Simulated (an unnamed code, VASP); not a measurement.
# The cost of calculations on Ba3Bi2

The system is a crystal of composition Ba3Bi2. A relaxation of cell and atoms at the r²SCAN level (5 atoms, 6×6×4 k mesh) needed 4.2 min in the unnamed code, on 1 thread of an Arm Neoverse V2.

Starting cell: 5 atoms, space group P-3m1, edges of 5.603, 5.603 and 8.879 Å, angles of 90°, 90° and 120°, 48.29 Å³ per atom. Relaxation of cell and atoms, computed with the unnamed code. Settings: plane waves to 500 eV with PAW; a 6×6×4 k mesh; no spin polarisation. r²SCAN took 4.2 min on 1 thread of an Arm Neoverse V2. Result: relaxed volume 47.00 Å³/atom, gap 0.50 eV.

Starting cell: 5 atoms, space group P-3m1, edges of 6.027, 6.027 and 7.569 Å, angles of 90°, 90° and 120°, 47.62 Å³ per atom. Relaxation of cell and atoms, run with VASP 6.6.1. Settings: plane waves to 600 eV with PAW (Ba_sv, Bi_d); a 6×6×6 k mesh; no spin polarisation; PBE. Result: relaxed volume 47.88 Å³/atom.

The r²SCAN run was launched with `dft run input.yaml --threads 1 --pin off --max-ram 2560MiB --backend cpu --events-out ev --progress --plain --runs-dir out`.

Times are wall-clock times, each measured once on a shared host, where other jobs can slow it. The unnamed code was a development build of December 2026, and later builds may differ in speed. Gaps are read on the k mesh, which can miss the band edges. Results belong to these settings; their convergence is not shown here.
